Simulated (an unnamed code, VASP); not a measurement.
# ScAl7N8: PBEsol and HSE06

The system is a periodic cell of composition ScAl7N8. A run at the HSE06 level (96 atoms, 1×1×1 shifted k mesh) took 16 s in the unnamed code, on one NVIDIA GB200 GPU and 8 threads of an Arm Neoverse V2.

Cell: 96 atoms, space group P1, edges of 9.498, 10.972 and 10.009 Å, angles of 90°, 10.87 Å³ per atom. Single point with forces, populations and analysis of states, computed with the unnamed code. Settings: plane waves to 420 eV with PAW; a 1×1×1 shifted k mesh; no spin polarisation; symmetry off. HSE06 took 16 s on one NVIDIA GB200 GPU and 8 threads of an Arm Neoverse V2. Result: gap 5.63 eV, largest force 0.149 eV/Å.

Another cell: 96 atoms, space group P1, edges of 9.549, 11.027 and 9.840 Å, angles of 90°, 10.79 Å³ per atom. Single point with forces, stress and fields on a grid, computed with VASP 6.6.1. Settings: plane waves to 600 eV with PAW (Al, N, Sc_sv); a 1×1×1 shifted k mesh; no spin polarisation; symmetry off. PBEsol result: gap 4.49 eV, pressure 3.0 GPa, largest force 5.105 eV/Å.

The forces show that the atoms are well away from equilibrium.

The HSE06 run was launched with `dft run in.yaml --threads 8 --pin off --max-ram 118750MiB --runs-dir r --events-out ev --progress --plain --backend cuda --devices 0, --max-vram 170GiB`.

Each time is the wall time of a single run on a host shared with other jobs, which makes it rough. Other jobs may have used the GPU too. The times of the unnamed code are those of a development build of December 2026. Gaps are read on the k mesh, which can miss the band edges. Results belong to these settings; their convergence is not shown here.
